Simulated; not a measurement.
# What HF and r²SCAN cost for BeAlBSiH4

BeAlBSiH4 has 8 atoms, and is taken here as neutral and with spin multiplicity 1. A run at the r²SCAN-D4/def2-SVP level (79 basis functions) took 2.2 s, on 1 thread of an Arm Neoverse V2. Every run below took under ten seconds.

Neighbour distances include: Al–Si 2.41 Å, B–Si 1.93 Å, Al–B 2.38 Å, Be–Al 2.26 Å. Single points, computed with an electronic-structure code. Each run used 1 thread of an Arm Neoverse V2.

| Method | Basis | Energy (hartree) | Wall time | Notes |
| --- | --- | --- | --- | --- |
| r²SCAN-D4 | def2-SVP (79 functions) | −573.49962 | 2.2 s | no search from other starts |
| HF | STO-3G (32 functions) | −565.60772 | 0.16 s |  |

No ratio is drawn from the two times, since the runs differ in settings.

The r²SCAN-D4/def2-SVP run was launched with `dft run input.yaml --threads 1 --pin off --max-ram 2610MiB --events-out events.jsonl --progress --plain --runs-dir runs`.

Times are wall-clock times, each measured once on a shared host, where other jobs can slow it. The times of the program are those of a development build of December 2026. Unless noted, its times include a search for a lower state from other starts. The results hold for the settings shown, and need not be converged.
